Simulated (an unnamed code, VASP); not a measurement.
# Rb2PdC2: results and run times by method

The system is a crystal of composition Rb2PdC2. A relaxation of cell and atoms at the r²SCAN+rVV10 level (5 atoms, 8×8×8 k mesh) needed 70 s in the unnamed code, on 2 threads of an AMD EPYC 7R13 (Zen 3).

Starting cell: 5 atoms, space group I4/mmm, edges of 7.583 Å, angles of 145.6°, 145.6° and 49.5°, 27.77 Å³ per atom. Relaxation of cell and atoms, run with the unnamed code. Settings: plane waves to 500 eV with PAW; an 8×8×8 k mesh; no spin polarisation. r²SCAN+rVV10 took 70 s on 2 threads of an AMD EPYC 7R13 (Zen 3). Result: relaxed volume 28.08 Å³/atom, no gap.

The cell is the same as at the start above. Single point with forces and stress, computed with VASP 6.6.1. Settings: plane waves to 600 eV with PAW (C, Pd, Rb_sv); an 8×8×8 k mesh; no spin polarisation; PBEsol. Result: no gap, pressure 0.1 GPa, largest force 0.087 eV/Å.

The r²SCAN+rVV10 run was launched with `dft run input.yaml --threads 2 --pin off --max-ram 20275MiB --backend cpu --events-out ev --progress --plain --runs-dir out`.

Times are wall-clock times, each measured once on a shared host, where other jobs can slow it. The unnamed code was a development build of December 2026, and later builds may differ in speed. The results hold for the settings shown, and need not be converged.
